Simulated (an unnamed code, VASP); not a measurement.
# B25N23: PBEsol and HSE06

The system is a slab of composition B25N23. A run at the HSE06 level (48 atoms, 1×1×1 k mesh) took 32 s in the unnamed code, on one NVIDIA H100 GPU and 2 threads of an AMD EPYC 7R13 (Zen 3).

Cell: 48 atoms, edges of 12.518, 12.518 and 15.000 Å, angles of 90°, 90° and 120°. Single point with forces, populations and analysis of states, computed with the unnamed code. Settings: plane waves to 420 eV with PAW; a 1×1×1 k mesh; no spin polarisation. HSE06 took 32 s on one NVIDIA H100 GPU and 2 threads of an AMD EPYC 7R13 (Zen 3). Result: gap 2.93 eV, largest force 0.396 eV/Å.

The cell is the same as above. Single point with forces and stress, run with VASP 6.6.1. Settings: plane waves to 520 eV with PAW (B, N); a 1×1×1 k mesh; no spin polarisation. PBEsol result: gap 1.50 eV, largest force 0.037 eV/Å.

The HSE06 run was launched with `dft run in.yaml --threads 2 --pin off --max-ram 20900MiB --runs-dir r --events-out ev --progress --plain --backend cuda --devices 0, --max-vram 18GiB`.

Each time is the wall time of a single run on a shared host, where other jobs can slow it. Other jobs may have used the GPU too. The times of the unnamed code are those of a development build of December 2026. Gaps lie between the cell's highest filled and lowest empty level on the k mesh. The results hold for the settings shown, and need not be converged.
